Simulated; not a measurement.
# BSiHCl: results and run times by method

BSiHCl (SMILES B=[Si]Cl) has 4 atoms, and is taken here as neutral and with spin multiplicity 2. A run at the B3LYP-D4/def2-TZVPP level (129 basis functions) finished in 6.5 s, on 4 threads of an Arm Neoverse N1.

Neighbour distances: Si–Cl 2.12 Å, B–Si 1.78 Å, B–H 1.13 Å. The geometry need not be a minimum. Single points with forces, run with an electronic-structure code. Settings: def2-TZVPP (129 functions); unrestricted. Each run used 4 threads of an Arm Neoverse N1.

| Method | Energy (hartree) | Dipole (D) | Wall time |
| --- | --- | --- | --- |
| PBE-D4 | −774.69411 | 0.21 | 3.5 s |
| r²SCAN-D4 | −774.99201 | 0.12 | 11 s |
| B3LYP-D4 | −775.10774 | 0.09 | 6.5 s |
| HSE06-D4 | −774.73894 | 0.08 | 7.0 s |
| PBE0-D4 | −774.75458 | 0.08 | 8.5 s |

No ratio to PBE-D4 is drawn for the higher levels, because of searches for a lower state.

The B3LYP-D4 run was launched with `dft run in.yaml --threads 4 --pin off --events-out ev --progress --plain --max-ram 5222MiB`.

Times are wall-clock times, each measured once on a shared host, where other jobs can slow it. The times of the program are those of a development build of December 2026. Unless noted, its times include a search for a lower state from other starts. Results belong to these settings; their convergence is not shown here.
